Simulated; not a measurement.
# Zr3Ti2C5: results and run times by method

The system is a crystal of composition Zr3Ti2C5. A run at the r²SCAN level (10 atoms, 12×12×12 k mesh) finished in 2.3 min, on 4 threads of an Intel Xeon Platinum 8375C (Ice Lake).

Cell: 10 atoms, space group R-3m, edges of 13.271 Å, angles of 14°, 11.92 Å³ per atom. Single points with forces and stress, run with an electronic-structure code. Settings: no spin polarisation. Hardware for each run: 4 threads of an Intel Xeon Platinum 8375C (Ice Lake).

| Method | Basis | k mesh | Gap (eV) | Pressure (GPa) | Largest force (eV/Å) | Wall time | Notes |
| --- | --- | --- | --- | --- | --- | --- | --- |
| LDA | PAW, 420 eV | 12×12×12 | none | −10.7 | 0.016 | 90 s | also bands on a path, DOS, Bader charges, populations and fields on a grid |
| PBE | PAW, 420 eV | 6×6×6 | none | 0.0 | 0.039 | 3.0 s |  |
| r²SCAN | PAW, 500 eV | 12×12×12 | none | −0.1 | 0.029 | 2.3 min | also bands on a path, DOS, Bader charges, populations and fields on a grid |

No ratio to PBE is drawn for r²SCAN, since the runs differ in settings.

The r²SCAN run was launched with `dft run input.yaml --threads 4 --pin off --max-ram 8192MiB --backend cpu --events-out ev --progress --plain --runs-dir out`.

Times are wall-clock times, each measured once on a shared host, where other jobs can slow it. The program was a development build of December 2026, and later builds may differ in speed. The results hold for the settings shown, and need not be converged.
